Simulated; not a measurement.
# Zn5O5: results and run times by method

Zn5O5 has 10 atoms, and is taken here with a charge of −1 and with spin multiplicity 2. A run at the PBE0-D4/def2-SVP level (225 basis functions) needed 70 s, on 4 threads of an Arm Neoverse V1, building on an earlier run. Every run below took under five minutes.

Neighbour distances: Zn–Zn 2.45 to 2.95 Å, Zn–O 1.97 to 2.19 Å, O–O 1.38 to 1.44 Å. Single points, computed with an electronic-structure code. Settings: def2-SVP (225 functions); unrestricted; no search from other starts; started from an earlier run. Hardware for each run: 4 threads of an Arm Neoverse V1.

| Method | Energy (hartree) | Wall time | Notes |
| --- | --- | --- | --- |
| PBE-D4 | −9269.70068 | 14 s | also forces |
| r²SCAN-D4 | −9271.15459 | 34 s |  |
| PBE0-D4 | −9269.75279 | 70 s |  |

No ratio to PBE-D4 is drawn for r²SCAN-D4 or PBE0-D4, since the runs differ in settings.

The PBE0-D4 run was launched with `dft run in.yaml --threads 4 --pin off --events-out ev --progress --plain --max-ram 6963MiB`.

Times are wall-clock times, each measured once on a shared host, where other jobs can slow it. The times of the program are those of a development build of December 2026. The results hold for the settings shown, and need not be converged.
